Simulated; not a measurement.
# The cost of calculations on C4H4ClF3S

C4H4ClF3S (SMILES CC=C(Cl)SC(F)(F)F) has 13 atoms, and is taken here as neutral and with spin multiplicity 1. A run at the CCSD(T)/def2-SVP level (154 basis functions) took 64 s, on 4 threads of an Arm Neoverse V1. Every run below took under five minutes.

Neighbour distances include: C–Cl 1.75 Å, C–S 1.78 to 1.84 Å, C–F 1.34 to 1.35 Å, C–C 1.35 to 1.49 Å. Single points, run with an electronic-structure code. Hardware for each run: 4 threads of an Arm Neoverse V1.
- MP2 (def2-TZVPP, 357 functions; 17 frozen orbitals): 15 s; energy −1311.08550 hartree, correlation energy −1.75763 hartree
- CCSD(T) (def2-SVP, 154 functions; 17 frozen orbitals): 64 s; energy −1309.93287 hartree, correlation energy −1.45229 hartree

No cost ratio is given, since the runs differ in settings.

Another geometry was used too. Neighbour distances include: C–Cl 1.73 Å, C–S 1.79 to 1.83 Å, C–F 1.33 to 1.34 Å, C–C 1.33 to 1.48 Å. Single point, computed with an electronic-structure code. Settings: def2-SVP (154 functions); no search from other starts. r²SCAN-D4 took 2.5 s on 4 threads of an Arm Neoverse V1. Result: energy −1311.85102 hartree.

The CCSD(T)/def2-SVP run was launched with `dft run input.yaml --threads 4 --pin off --max-ram 7830MiB --events-out events.jsonl --progress --plain --runs-dir runs`.

Times are wall-clock times, each measured once on a shared host, where other jobs can slow it. The times of the program are those of a development build of December 2026. Unless noted, its times include a search for a lower state from other starts. The results hold for the settings shown, and need not be converged.
